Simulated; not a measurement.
# The cost of calculations on Ni2Al

The system is a crystal of composition Ni2Al. A run at the r²SCAN level (6 atoms, 12×12×8 k mesh) took 1.7 min, on 4 threads of an Arm Neoverse V2. Every run below took under five minutes.

Cell: 6 atoms, space group C2/m, edges of 4.266, 4.266 and 5.023 Å, angles of 101.6°, 101.6° and 51.5°, 11.63 Å³ per atom. Single points with forces and stress, computed with an electronic-structure code. Settings: no spin polarisation. Each one ran with 4 threads of an Arm Neoverse V2.

| Method | Basis | k mesh | Gap (eV) | Pressure (GPa) | Largest force (eV/Å) | Wall time | Notes |
| --- | --- | --- | --- | --- | --- | --- | --- |
| PBE | PAW, 420 eV | 6×6×4 | none | 0.0 | 0.009 | 2.1 s |  |
| r²SCAN | PAW, 500 eV | 12×12×8 | none | −6.1 | 0.042 | 1.7 min | also bands on a path, DOS, Bader charges, populations and fields on a grid |

No ratio is drawn from the two times, since the runs differ in settings.

The r²SCAN run was launched with `dft run input.yaml --threads 4 --pin off --max-ram 8192MiB --backend cpu --events-out ev --progress --plain --runs-dir out`.

Times are wall-clock times, each measured once on a host shared with other jobs, which makes it rough. The program was a development build of December 2026, and later builds may differ in speed. Results belong to these settings; their convergence is not shown here.
